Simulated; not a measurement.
# Timings for C2H6BNO: PBE, CCSD(T) and more

C2H6BNO (SMILES BNC(C)=O) has 11 atoms, and is taken here as neutral and with spin multiplicity 1. A run at the CCSD(T)/def2-TZVPP level (239 basis functions) finished in 86 s, on 4 threads of an Arm Neoverse V2. Every run below took under five minutes.

Neighbour distances include: C–O 1.20 Å, C–N 1.40 Å, B–N 1.41 Å, C–C 1.51 Å. Single points, run with an electronic-structure code. Hardware for each run: 4 threads of an Arm Neoverse V2.

| Method | Basis | Energy (hartree) | Correlation energy (hartree) | HOMO–LUMO gap (eV) | Dipole (D) | Wall time | Notes |
| --- | --- | --- | --- | --- | --- | --- | --- |
| PBE-D4 | def2-TZVPP (239 functions) | −234.49205 | – | 3.98 | 3.71 | 1.8 s | also forces |
| r²SCAN-D4 | def2-TZVPP (239 functions) | −234.64915 | – | 4.60 | 3.79 | 3.3 s | also forces |
| B3LYP-D4 | def2-TZVPP (239 functions) | −234.80492 | – | 6.15 | 3.80 | 3.0 s | also forces |
| PBE0-D4 | def2-TZVPP (239 functions) | −234.50914 | – | 6.64 | – | 1.9 s |  |
| ωB97X-V | def2-TZVPP (239 functions) | −234.71040 | – | 11.33 | – | 5.5 s |  |
| B2PLYP | def2-TZVPP (239 functions) | −234.59249 | – | – | – | 3.6 s | 5 frozen orbitals |
| MP2 | def2-QZVPP (465 functions) | −234.30454 | −0.92656 | – | – | 14 s | 5 frozen orbitals |
| CCSD(T) | def2-TZVPP (239 functions) | −234.30283 | −0.93581 | – | – | 86 s | 5 frozen orbitals |

At the same numerical settings on the same kind of machine, r²SCAN-D4/def2-TZVPP took about 1.8 times as long as PBE-D4/def2-TZVPP, and B3LYP-D4/def2-TZVPP about 1.6 times. No ratio to PBE-D4/def2-TZVPP is drawn for the other higher levels, since the runs differ in settings.

The CCSD(T)/def2-TZVPP run was launched with `dft run in.yaml --threads 4 --pin off --events-out ev --progress --plain --max-ram 10444MiB`.

Times are wall-clock times, each measured once on a shared host, where other jobs can slow it. The program was a development build of December 2026, and later builds may differ in speed. Unless noted, its times include a search for a lower state from other starts. The results hold for the settings shown, and need not be converged.
